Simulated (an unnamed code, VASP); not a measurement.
# NiF2 at 4 levels of theory: results, times and hardware

The system is a crystal of composition NiF2. A run at the HSE06 level (6 atoms, 2×2×3 k mesh) took 9.8 min in VASP, with 1 MPI rank on an Intel Xeon Platinum 8488C (Sapphire Rapids).

Starting cell: 6 atoms, space group P4_2/mnm, edges of 4.718, 4.718 and 3.097 Å, angles of 90°, 11.49 Å³ per atom. Relaxations of cell and atoms, run with the unnamed code. Further output: populations. Settings: a 6×6×10 k mesh; spin-polarised.
- PBE-D3(BJ) (plane waves to 420 eV with PAW): relaxed volume 11.30 Å³/atom, gap 1.36 eV
- r²SCAN (plane waves to 500 eV with PAW): relaxed volume 11.03 Å³/atom, gap 3.03 eV

Another cell: 6 atoms, space group P4_2/mnm, edges of 4.650, 4.650 and 3.084 Å, angles of 90°, 11.11 Å³ per atom. Single points with forces, stress and populations, run with VASP 6.6.1. Settings: spin-polarised.
- PBE (plane waves to 600 eV with PAW (F, Ni); 6×6×9 mesh): 3.7 min with 1 MPI rank on an Intel Xeon; gap 1.36 eV, pressure 3.6 GPa, largest force 0.088 eV/Å
- HSE06 (plane waves to 520 eV with PAW (F, Ni); 2×2×3 mesh): 9.8 min with 1 MPI rank on an Intel Xeon Platinum 8488C (Sapphire Rapids); gap 5.97 eV, pressure 1.4 GPa, largest force 0.037 eV/Å

No cost ratio is given, since the runs differ in hardware and settings. The time of HSE06 includes a first step with PBE, which took 17 s.

Each step of the HSE06 run was launched with `mpirun -np 1 vasp_std > vasp.out`.

Times are wall-clock times, each measured once on a shared host, where other jobs can slow it. The unnamed code was a development build of December 2026. Gaps are read on the k mesh, which can miss the band edges. Some runs may not have reached the lowest state. The results hold for the settings shown, and need not be converged.
